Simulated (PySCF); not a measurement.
# Timings for TaH4O4: revPBE, PBE0 and more

TaH4O4 has 9 atoms, and is taken here with a charge of +1 and with spin multiplicity 1. A run at the PBE0 level (108 basis functions) needed 6.0 s in PySCF, on 2 threads of an Arm Neoverse V1, building on an earlier run. Every run below took under a minute.

Neighbour distances: Ta–O 1.73 to 2.18 Å, O–H 0.98 Å. Single points with forces, run with PySCF 2.14.0. Settings: Ta def2-SVP with ECP60, O def2-SVP, H def2-SVP (108 functions); density fitting; started from an earlier run. Each one ran with 2 threads of an Arm Neoverse V1.
- revPBE: 7.5 s; energy −359.96862 hartree, HOMO–LUMO gap 3.92 eV
- M06-L: 11 s; energy −359.98817 hartree, HOMO–LUMO gap 4.64 eV
- PBE0: 6.0 s; energy −359.64944 hartree, HOMO–LUMO gap 6.15 eV
- ωB97X: 7.7 s; energy −359.91031 hartree, HOMO–LUMO gap 10.36 eV

No ratio to revPBE is drawn for M06-L, PBE0 or ωB97X, because of a start from an earlier run.

The PBE0 run was launched with `OMP_NUM_THREADS=2 python run.py`.

Each time is the wall time of a single run on a host shared with other jobs, which makes it rough. Results belong to these settings; their convergence is not shown here.
